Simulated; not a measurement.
The cost of calculations on Be4H16O4

Be4H16O4 has 24 atoms, and is taken here with a charge of −1 and with spin multiplicity 2. A run at the PBE0-D4/def2-TZVPD level (392 basis functions) took 34 s, on 4 threads of an Arm Neoverse V2. Every run below took under five minutes.

Neighbour distances: Be–O 1.60 Å, O–H 1.02 Å, Be–H 1.39 Å. No bond of normal length joins BeH4O, BeH4O, BeH4O and BeH4O, which come within 1.40 Å. Single points, computed with an electronic-structure code. Settings: def2-TZVPD (392 functions); unrestricted; no search from other starts. Each one ran with 4 threads of an Arm Neoverse V2.

Method   Energy (hartree)  Wall time  Notes
PBE-D4   −369.27069        14 s       started from an earlier run
B97M-V   −369.74480        59 s       started from an earlier run
PBE0-D4  −369.28865        34 s

No ratio to PBE-D4 is drawn for B97M-V or PBE0-D4, because of different settings or a start from an earlier run. The highest filled level lies above zero in at least one run, where the extra charge is then held only by the finite basis.

The PBE0-D4 run was launched with:
    dft run in.yaml --threads 4 --pin off --events-out ev --progress --plain --max-ram 4787MiB

Each time is the wall time of a single run on a shared host, where other jobs can slow it. The program was a development build of December 2026, and later builds may differ in speed. Results belong to these settings; their convergence is not shown here.
